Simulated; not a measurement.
# How long does PBE0 take for GeH2O3?

GeH2O3 has 6 atoms, and is taken here as neutral and with spin multiplicity 3, which need not be its ground state. A run at the PBE0-D4/def2-TZVP level (153 basis functions) needed 2.5 s, on 4 threads of an Arm Neoverse V2. Every run below took under ten seconds.

Neighbour distances: Ge–O 1.77 to 1.80 Å, O–O 1.61 Å, Ge–H 1.53 Å, O–H 0.98 Å. Single points, run with an electronic-structure code. Settings: def2-TZVP (153 functions); unrestricted; no search from other starts. Each run used 4 threads of an Arm Neoverse V2.

| Method | Energy (hartree) | Wall time | Notes |
| --- | --- | --- | --- |
| PBE-D4 | −2303.28369 | 1.6 s | started from an earlier run |
| r²SCAN-D4 | −2303.70596 | 3.9 s | started from an earlier run |
| PBE0-D4 | −2303.31202 | 2.5 s |  |

No ratio to PBE-D4 is drawn for r²SCAN-D4 or PBE0-D4, because of different settings or a start from an earlier run.

The PBE0-D4 run was launched with `dft run in.yaml --threads 4 --pin off --events-out ev --progress --plain --max-ram 3916MiB`.

Each time is the wall time of a single run on a host shared with other jobs, which makes it rough. The times of the program are those of a development build of December 2026. The results hold for the settings shown, and need not be converged.
